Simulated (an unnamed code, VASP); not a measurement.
# Rb3N: PBE and r²SCAN

The system is a crystal of composition Rb3N. A relaxation of cell and atoms at the r²SCAN level (4 atoms, 10×10×10 k mesh) finished in 66 s in the unnamed code, on 1 thread of an Arm Neoverse V2.

Starting cell: 4 atoms, space group Fm-3m, edges of 5.827 Å, angles of 60°, 34.98 Å³ per atom. Relaxation of cell and atoms, computed with the unnamed code. Further output: fields on a grid. Settings: plane waves to 500 eV with PAW; a 10×10×10 k mesh; no spin polarisation. r²SCAN took 66 s on 1 thread of an Arm Neoverse V2. Result: relaxed volume 27.61 Å³/atom, gap 0.45 eV.

Starting cell: 4 atoms, space group Fm-3m, edges of 5.862 Å, angles of 60°, 35.62 Å³ per atom. Relaxation of cell and atoms, computed with VASP 6.6.1. Settings: plane waves to 600 eV with PAW (N, Rb_sv); a 3×3×3 k mesh; no spin polarisation; PBE. Result: relaxed volume 31.79 Å³/atom, no gap.

The r²SCAN run was launched with `dft run input.yaml --threads 1 --pin off --max-ram 2560MiB --backend cpu --events-out ev --progress --plain --runs-dir out`.

Each time is the wall time of a single run on a shared host, where other jobs can slow it. The times of the unnamed code are those of a development build of December 2026. Gaps are read on the k mesh, which can miss the band edges. Results belong to these settings; their convergence is not shown here.
